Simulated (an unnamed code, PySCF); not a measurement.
# What CCSD(T) cost for CH3F4OTa

CH3F4OTa (SMILES C[O][Ta]([F])([F])([F])[F]) has 10 atoms, and is taken here as neutral and with spin multiplicity 1. A run at the CCSD(T)/def2-SVP level (131 basis functions) took 42 s in the unnamed code, on 4 threads of an Arm Neoverse V1.

Neighbour distances: Ta–F 1.86 to 1.89 Å, Ta–O 1.84 Å, C–O 1.41 Å, C–H 1.09 Å. Single points, run with the unnamed code. Settings: core potential. Hardware for each run: 4 threads of an Arm Neoverse V1.

| Method | Basis | Energy (hartree) | Correlation energy (hartree) | HOMO–LUMO gap (eV) | Dipole (D) | Wall time | Notes |
| --- | --- | --- | --- | --- | --- | --- | --- |
| LDA | def2-TZVPP (284 functions) | −568.57231 | – | 5.61 | – | 1.9 s |  |
| revPBE-D4 | def2-TZVPP (284 functions) | −572.00916 | – | 5.75 | – | 3.2 s |  |
| B97M-V | def2-TZVPP (284 functions) | −571.94790 | – | 6.35 | – | 18 s |  |
| r²SCAN-D4 | def2-TZVPP (284 functions) | −571.92599 | – | 6.21 | 3.43 | 8.0 s | also forces |
| HSE06-D4 | def2-TZVPP (284 functions) | −571.56173 | – | 7.39 | – | 5.5 s |  |
| PBE0-D4 | def2-TZVPP (284 functions) | −571.58476 | – | 8.18 | – | 4.9 s |  |
| r²SCANh-D4 | def2-TZVPP (284 functions) | −571.87006 | – | 7.13 | – | 8.0 s |  |
| B2PLYP | def2-TZVPP (284 functions) | −571.70724 | – | – | – | 10 s | 6 frozen orbitals |
| MP2 | def2-TZVPP (284 functions) | −571.00798 | −1.81481 | – | – | 6.0 s | 6 frozen orbitals |
| RPA@PBE | def2-TZVPP (284 functions) | −571.77468 | −2.70968 | – | – | 11 s | 6 frozen orbitals |
| CCSD(T) | def2-SVP (131 functions) | −569.92262 | −1.40514 | – | – | 42 s | 6 frozen orbitals |

With matching settings and hardware, B2PLYP/def2-TZVPP took about 5.3 times as long as LDA/def2-TZVPP, MP2/def2-TZVPP about 3.2 times and RPA@PBE/def2-TZVPP about 5.8 times. No ratio to LDA/def2-TZVPP is drawn for r²SCAN-D4/def2-TZVPP or CCSD(T)/def2-SVP, since the runs differ in settings.

Another geometry was used too. Neighbour distances: Ta–F 1.86 to 1.89 Å, Ta–O 1.86 Å, C–O 1.39 Å, C–H 1.09 Å. Single points, computed with PySCF 2.14.0. Settings: density fitting; core potential. Each one ran with 2 threads of an Intel Xeon Platinum 8259CL (Cascade Lake).

| Method | Basis | Energy (hartree) | Correlation energy (hartree) | HOMO–LUMO gap (eV) | Dipole (D) | Notes |
| --- | --- | --- | --- | --- | --- | --- |
| PBE-D4 | def2-TZVPP (284 functions) | −571.64142 | – | 5.75 | 3.91 |  |
| r²SCAN-D4 | def2-TZVPP (284 functions) | −571.92548 | – | 6.20 | 3.96 |  |
| PBE0-D4 | def2-TZVPP (284 functions) | −571.58440 | – | 8.14 | 4.00 |  |
| B2PLYP | def2-TZVPP (284 functions) | −571.70612 | – | – | – | 6 frozen orbitals |
| MP2 | def2-TZVPP (284 functions) | −571.00593 | −1.81569 | – | – | 6 frozen orbitals |
| CCSD(T) | def2-SVP (131 functions) | −569.92158 | −1.40654 | – | – | 6 frozen orbitals |

The CCSD(T)/def2-SVP (unnamed code) run was launched with `dft run in.yaml --threads 4 --pin off --events-out ev --progress --plain --max-ram 11315MiB`.

Each time is the wall time of a single run on a host shared with other jobs, which makes it rough. The unnamed code was a development build of December 2026, and later builds may differ in speed. Unless noted, its times include a search for a lower state from other starts. The results hold for the settings shown, and need not be converged.
